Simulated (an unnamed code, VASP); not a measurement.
# How long does r²SCAN take for VPbO3?

The system is a crystal of composition VPbO3. A relaxation of cell and atoms at the r²SCAN+U level (10 atoms, 3×5×3 k mesh) needed 10 min in the unnamed code, on 2 threads of an Arm Neoverse V2, building on an earlier run.

Starting cell: 10 atoms, space group P4mm, edges of 6.101, 3.862 and 6.101 Å, angles of 90°, 101.4° and 90°, 14.09 Å³ per atom. Relaxation of cell and atoms, run with the unnamed code. Further output: DOS, populations and fields on a grid. Settings: plane waves to 500 eV with PAW; a 3×5×3 k mesh; spin-polarised; symmetry off; started from an earlier run. r²SCAN+U (U = 3.05 eV on V) took 10 min on 2 threads of an Arm Neoverse V2. Result: relaxed volume 13.76 Å³/atom, gap 2.29 eV.

Another cell: 5 atoms, space group P4mm, edges of 3.842, 3.842 and 4.723 Å, angles of 90°, 13.94 Å³ per atom. Single point with forces, stress and populations, computed with VASP 6.6.1. Settings: plane waves to 600 eV with PAW (O, Pb_d, V_sv); a 4×4×3 k mesh; spin-polarised; PBE. Result: no gap, pressure −0.9 GPa, largest force 0.617 eV/Å, net moment 1.00 μB.

The forces show that the atoms are well away from equilibrium. A busy host probably lengthened the run of PBE.

The r²SCAN+U run was launched with `dft run input.yaml --threads 2 --pin off --max-ram 4096MiB --backend cpu --events-out ev --progress --plain --runs-dir out`.

Each time is the wall time of a single run on a host shared with other jobs, which makes it rough. The times of the unnamed code are those of a development build of December 2026. Gaps are read on the k mesh, which can miss the band edges. Results belong to these settings; their convergence is not shown here.
